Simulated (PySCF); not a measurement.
# Timings for CH4BrGeN: PBE, B3LYP and more

CH4BrGeN (SMILES C=[N][GeH2][Br]) has 8 atoms, and is taken here as neutral and with spin multiplicity 1. An NMR calculation at the B3LYP/pcSseg-2 level (254 basis functions) needed 36 s in PySCF, on 1 thread of an Arm Neoverse V1. Every run below took under a minute.

Neighbour distances include: Ge–Br 2.33 Å, Ge–N 1.84 Å, C–N 1.26 Å, Ge–H 1.53 Å. NMR calculations, computed with PySCF 2.14.0 (with in-house routines). Settings: pcSseg-2 (254 functions); density fitting. Each run used 1 thread of an Arm Neoverse V1.
- B97-D: 43 s; mean C shielding 6.3 ppm, mean H shielding 23.93 ppm, HOMO–LUMO gap 4.05 eV
- PBE: 43 s; mean C shielding 0.2 ppm, mean H shielding 23.63 ppm, HOMO–LUMO gap 3.94 eV
- B3LYP: 36 s; mean C shielding 0.1 ppm, mean H shielding 24.03 ppm, HOMO–LUMO gap 5.91 eV
- LC-ωPBE: 58 s; mean C shielding −0.3 ppm, mean H shielding 24.09 ppm, HOMO–LUMO gap 11.49 eV
- PBE0: 35 s; mean C shielding 2.8 ppm, mean H shielding 23.86 ppm, HOMO–LUMO gap 6.39 eV

With matching settings and hardware, PBE0 took about 0.82 times as long as PBE. A ratio under one can come from fewer iterations or a quieter host.

Each time is the wall time of a single run on a shared host, where other jobs can slow it. The results hold for the settings shown, and need not be converged.
